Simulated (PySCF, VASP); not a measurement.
# What G₀W₀@PBE0 cost for BClF2

The system is BClF2 in a periodic box. A run at the G₀W₀@PBE0 level (4 atoms, 1×1×1 k mesh) finished in 30 s in PySCF, on 2 threads of an Intel Xeon at 2.7 GHz, building on an earlier run.

Cell: 4 atoms, edges of 12.000, 12.000 and 11.000 Å, angles of 90°. Single points, computed with PySCF 2.14.0. Settings: Gaussian basis pob-tzvp-rev2 (all-electron); a 1×1×1 k mesh; no spin polarisation; integrals read from an earlier run. Each run used 2 threads of an Intel Xeon at 2.7 GHz.
- RPA@PBE (8 frozen bands; time includes a second solve with a finite-size correction): 26 s; correlation energy −5.650 eV/atom
- G₀W₀@PBE0 (8 frozen bands): 30 s; gap 15.20 eV

No ratio is drawn from the two times, because of a start from an earlier run. The 15.20 eV of G₀W₀@PBE0 is a quasiparticle gap; its starting point has 10.15 eV.

Cell: 4 atoms, edges of 12.000, 12.000 and 11.000 Å, angles of 90°. Its atoms' positions may differ from those above. Single point with forces, computed with VASP 6.6.1. Settings: plane waves to 720 eV with PAW (B, Cl, F); a 1×1×1 k mesh; no spin polarisation. PBE result: gap 6.96 eV, largest force 1.060 eV/Å.

The forces show that the atoms are well away from equilibrium.

The G₀W₀@PBE0 run was launched with `OMP_NUM_THREADS=2 python -u run.py > log`.

Times are wall-clock times, each measured once on a shared host, where other jobs can slow it. Gaps lie between the cell's highest filled and lowest empty level on the k mesh. The results hold for the settings shown, and need not be converged.
